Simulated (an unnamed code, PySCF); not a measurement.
# C4H5: results and run times by method

C4H5 (SMILES [CH2+]C#CC) has 9 atoms, and is taken here with a charge of +1 and with spin multiplicity 1. A run at the PBE0-D3(BJ)/def2-TZVP level (154 basis functions) needed 5.7 s in PySCF, on 1 thread of an Arm Neoverse N1.

Neighbour distances: C–C 1.25 to 1.42 Å, C–H 1.10 to 1.11 Å. Single points, computed with PySCF 2.14.0 (with in-house routines). Settings: def2-TZVP (154 functions); density fitting. Each run used 1 thread of an Arm Neoverse N1.

| Method | Energy (hartree) | HOMO–LUMO gap (eV) | Wall time |
| --- | --- | --- | --- |
| OPBE | −155.03017 | 1.98 | 13 s |
| HF | −154.07255 | 10.89 | 1.8 s |
| PBE0-D3(BJ) | −154.90037 | 4.11 | 5.7 s |

On like hardware and at like settings, PBE0-D3(BJ) took about 0.46 times as long as OPBE. A ratio under one can come from fewer iterations or a quieter host.

Another geometry was used too. Neighbour distances: C–C 1.24 to 1.39 Å, C–H 1.08 to 1.10 Å. Single point, run with the unnamed code. Settings: def2-SVP (81 functions); no search from other starts. r²SCAN-D4 result: energy −154.82218 hartree.

The r²SCAN-D4/def2-SVP run was launched with `dft run input.yaml --threads 2 --pin off --max-ram 4350MiB --events-out events.jsonl --progress --plain --runs-dir runs`.

Times are wall-clock times, each measured once on a shared host, where other jobs can slow it. The results hold for the settings shown, and need not be converged.
